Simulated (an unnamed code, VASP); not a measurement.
# How long does r²SCAN take for Ca3LaPNI2?

The system is an interface cell of composition Ca3LaPNI2. A run at the r²SCAN level (8 atoms, 4×4×2 shifted k mesh) needed 17 min in VASP, with 1 MPI rank on an AMD EPYC (Zen 5).

Starting cell: 8 atoms, edges of 4.259, 4.262 and 12.083 Å, angles of 90.1°, 89.8° and 89.5°. Relaxation of cell and atoms, computed with the unnamed code. Further output: DOS, populations and fields on a grid. Settings: plane waves to 420 eV with PAW; a 4×4×2 shifted k mesh; spin-polarised; started from an earlier run; PBE. Result: no gap, net moment 0.38 μB.

Cell: 8 atoms, edges of 4.259, 4.262 and 12.083 Å, angles of 90.1°, 89.8° and 89.5°. Its atoms' positions may differ from those above. Single point with forces and stress, computed with VASP 6.6.1. Settings: plane waves to 580 eV with PAW (Ca_sv, I, La, N, P); a 4×4×2 shifted k mesh; no spin polarisation. r²SCAN took 17 min with 1 MPI rank on an AMD EPYC (Zen 5). Result: no gap, largest force 1.771 eV/Å.

The forces show that the atoms are well away from equilibrium. The time of r²SCAN includes a first step with PBE, which took 3.3 min.

Each step of the r²SCAN run was launched with `mpirun -np 1 vasp_std > vasp.out`.

Times are wall-clock times, each measured once on a host shared with other jobs, which makes it rough. The unnamed code was a development build of December 2026. The results hold for the settings shown, and need not be converged.
